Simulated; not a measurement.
# B18N17Cl at 4 levels of theory: results, times and hardware

The system is a supercell of composition B18N17Cl. A run at the HSE06 level (36 atoms, 1×1×1 shifted k mesh) took 15 s, on 8 threads of an Arm Neoverse V1, building on an earlier run. Every run below took under a minute.

Cell: 36 atoms, edges of 7.465, 7.465 and 6.495 Å, angles of 90°, 90° and 120°, 8.71 Å³ per atom. Single points with forces, computed with an electronic-structure code. Settings: a 1×1×1 shifted k mesh; no spin polarisation. Hardware for each run: 8 threads of an Arm Neoverse V1.

| Method | Basis | Gap (eV) | Largest force (eV/Å) | Wall time | Notes |
| --- | --- | --- | --- | --- | --- |
| LDA | PAW (an earlier set), 420 eV | 1.33 | 0.312 | 2.0 s |  |
| PBE | PAW (an earlier set), 550 eV | 1.42 | 0.014 | 2.5 s |  |
| r²SCAN | PAW (an earlier set), 500 eV | 1.74 | 0.222 | 3.5 s |  |
| HSE06 | PAW (an earlier set), 420 eV | 2.50 | 0.258 | 15 s | started from an earlier run; also populations and analysis of states |

No ratio to PBE is drawn for r²SCAN or HSE06, since the runs differ in settings. The gap is 1.17 eV wider with HSE06 than with LDA.

The HSE06 run was launched with `dft run input.yaml --threads 8 --pin off --max-ram 19783MiB --backend cpu --events-out ev --progress --plain --runs-dir out`.

Each time is the wall time of a single run on a host shared with other jobs, which makes it rough. The times of the program are those of a development build of December 2026. Gaps lie between the cell's highest filled and lowest empty level on the k mesh. The 1×1×1 mesh is coarse, and a denser one would cost more. The results hold for the settings shown, and need not be converged.
